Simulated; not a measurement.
# Ga2Si2 at 2 levels of theory: results, times and hardware

Ga2Si2 has 4 atoms, and is taken here with a charge of +1 and with spin multiplicity 2. A run at the r²SCAN-D4/def2-SVP level (100 basis functions) needed 10 s, on 2 threads of an Intel Xeon 6975P-C (Granite Rapids).

Neighbour distances: Ga–Ga 2.72 Å, Ga–Si 2.69 to 2.70 Å. Single points, run with an electronic-structure code. Settings: unrestricted. Hardware for each run: 2 threads of an Intel Xeon 6975P-C (Granite Rapids).
- r²SCAN-D4 (def2-SVP, 100 functions; no search from other starts): 10 s; energy −4427.58296 hartree
- HF (STO-3G, 54 functions): 16 s; energy −4373.03451 hartree

No ratio is drawn from the two times, since the runs differ in settings. ⟨S²⟩ of the unrestricted determinant reaches 2.54, against 0.75 for a pure spin state.

The r²SCAN-D4/def2-SVP run was launched with `dft run input.yaml --threads 2 --pin off --max-ram 4350MiB --events-out events.jsonl --progress --plain --runs-dir runs`.

Times are wall-clock times, each measured once on a shared host, where other jobs can slow it. The times of the program are those of a development build of December 2026. Unless noted, its times include a search for a lower state from other starts. Results belong to these settings; their convergence is not shown here.
